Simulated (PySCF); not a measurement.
AgAlF3 at 5 levels of theory: results, times and hardware

AgAlF3 has 5 atoms, and is taken here with a charge of +1 and with spin multiplicity 1. A run at the B97-2/def2-TZVP level (170 basis functions) took 5.6 s in PySCF, on 1 thread of an Arm Neoverse V2. Every run below took under a minute.

Neighbour distances: Ag–F 2.23 Å, Al–F 1.63 to 1.70 Å. Single points, run with PySCF 2.14.0 (with in-house routines). Settings: def2-TZVP (170 functions); density fitting; core potential. Each run used 1 thread of an Arm Neoverse V2.

Method            Energy (hartree)  HOMO–LUMO gap (eV)  Wall time
OPBE              −689.12077        4.15                11 s
r²SCAN-D3(BJ)     −688.94922        4.59                16 s
B97-2             −689.14489        6.64                5.6 s
CAM-B3LYP-D3(BJ)  −688.96582        9.41                7.0 s
ωB97X-D3(BJ)      −689.13385        11.75               6.5 s

At the same numerical settings on the same kind of machine, ωB97X-D3(BJ) took about 0.58 times as long as OPBE. A ratio under one can come from fewer iterations or a quieter host. No ratio to OPBE is drawn for r²SCAN-D3(BJ), since the runs differ in settings.

Each time is the wall time of a single run on a shared host, where other jobs can slow it. Results belong to these settings; their convergence is not shown here.
